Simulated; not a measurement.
How long does CCSD(T) take for C3H10B2?

C3H10B2 (SMILES BCB(C)C) has 15 atoms, and is taken here as neutral and with spin multiplicity 1. A run at the CCSD(T)/def2-TZVPP level (295 basis functions) needed 15 min, on 4 threads of an Arm Neoverse V1.

Neighbour distances: B–C 1.54 to 1.59 Å, C–H 1.09 to 1.10 Å, B–H 1.20 Å. Single points, run with an electronic-structure code. Hardware for each run: 4 threads of an Arm Neoverse V1.

Method     Basis                       Energy (hartree)  Correlation energy (hartree)  HOMO–LUMO gap (eV)  Dipole (D)  Wall time  Notes
PBE-D4     def2-TZVPP (295 functions)  −169.83205        –                             4.71                1.08        3.0 s      also forces
r²SCAN-D4  def2-TZVPP (295 functions)  −169.98177        –                             5.33                1.03        5.5 s      also forces
B3LYP-D4   def2-TZVPP (295 functions)  −170.13271        –                             6.58                0.96        6.0 s      also forces
PBE0-D4    def2-TZVPP (295 functions)  −169.87491        –                             7.00                –           3.4 s
ωB97X-V    def2-TZVPP (295 functions)  −170.05114        –                             11.58               –           9.0 s
B2PLYP     def2-TZVPP (295 functions)  −169.91857        –                             –                   –           7.0 s      5 frozen orbitals
MP2        def2-QZVPP (585 functions)  −169.64521        −0.77992                      –                   –           35 s       5 frozen orbitals
CCSD(T)    def2-TZVPP (295 functions)  −169.68320        −0.82612                      –                   –           15 min     5 frozen orbitals

On like hardware and at like settings, r²SCAN-D4/def2-TZVPP took about 1.8 times as long as PBE-D4/def2-TZVPP, and B3LYP-D4/def2-TZVPP about 2.0 times. No ratio to PBE-D4/def2-TZVPP is drawn for the other higher levels, since the runs differ in settings.

The CCSD(T)/def2-TZVPP run was launched with:
    dft run in.yaml --threads 4 --pin off --events-out ev --progress --plain --max-ram 10444MiB

Times are wall-clock times, each measured once on a host shared with other jobs, which makes it rough. The program was a development build of December 2026, and later builds may differ in speed. Unless noted, its times include a search for a lower state from other starts. Results belong to these settings; their convergence is not shown here.
